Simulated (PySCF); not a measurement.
# What PBE and B97-2 cost for C2H4N2O2Si

C2H4N2O2Si (SMILES O[SiH2]c1ncon1) has 11 atoms, and is taken here as neutral and with spin multiplicity 1. An NMR calculation at the B97-2/pcSseg-1 level (146 basis functions) took 19 s in PySCF, on 1 thread of an Intel Xeon Platinum 8175M (Skylake).

Neighbour distances include: Si–O 1.66 Å, Si–C 1.89 Å, N–O 1.37 Å, C–O 1.33 Å. NMR calculations, run with PySCF 2.14.0 (with in-house routines). Settings: pcSseg-1 (146 functions); density fitting. Each one ran with 1 thread of an Intel Xeon Platinum 8175M (Skylake).

| Method | Mean C shielding (ppm) | Mean H shielding (ppm) | HOMO–LUMO gap (eV) | Wall time |
| --- | --- | --- | --- | --- |
| OPBE | 25.6 | 25.78 | 5.19 | 35 s |
| PBE | 13.5 | 25.75 | 5.08 | 35 s |
| B97-2 | 15.6 | 26.01 | 7.28 | 19 s |
| BHandHLYP | 7.1 | 26.07 | 9.91 | 18 s |
| mPW1PW91 | 11.9 | 25.90 | 7.61 | 19 s |

With matching settings and hardware, mPW1PW91 took about 0.55 times as long as PBE. A ratio under one can come from fewer iterations or a quieter host.

Each time is the wall time of a single run on a shared host, where other jobs can slow it. Results belong to these settings; their convergence is not shown here.
